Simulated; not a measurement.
# Nd2O3: results and run times by method

The system is a crystal of composition Nd2O3. A run at the HSE06 level (5 atoms, 6×6×4 k mesh) needed 12 min, on 1 thread of an Intel Xeon 6975P-C (Granite Rapids).

Cell: 5 atoms, space group P-3m1, edges of 3.856, 3.856 and 6.090 Å, angles of 90°, 90° and 120°, 15.68 Å³ per atom. Single points, computed with an electronic-structure code. Settings: plane waves to 660 eV with PAW (another set); a 6×6×4 k mesh; no spin polarisation. Each run used 1 thread of an Intel Xeon 6975P-C (Granite Rapids).

| Method | Gap (eV) | Pressure (GPa) | Largest force (eV/Å) | Wall time | Notes |
| --- | --- | --- | --- | --- | --- |
| PBE | 3.80 | – | – | 4.4 s | started from an earlier run; also analysis of states |
| HSE06 | 5.22 | −2.5 | 0.108 | 12 min | also forces, stress, bands on a path, DOS, populations and fields on a grid |

No ratio is drawn from the two times, since the runs differ in settings. From PBE to HSE06 the gap goes from 3.80 to 5.22 eV.

The HSE06 run was launched with `dft run input.yaml --threads 1 --pin off --max-ram 2816MiB --backend cpu --events-out ev --progress --plain --runs-dir out`.

Each time is the wall time of a single run on a shared host, where other jobs can slow it. The times of the program are those of a development build of December 2026. Gaps are read on the k mesh, which can miss the band edges. The results hold for the settings shown, and need not be converged.
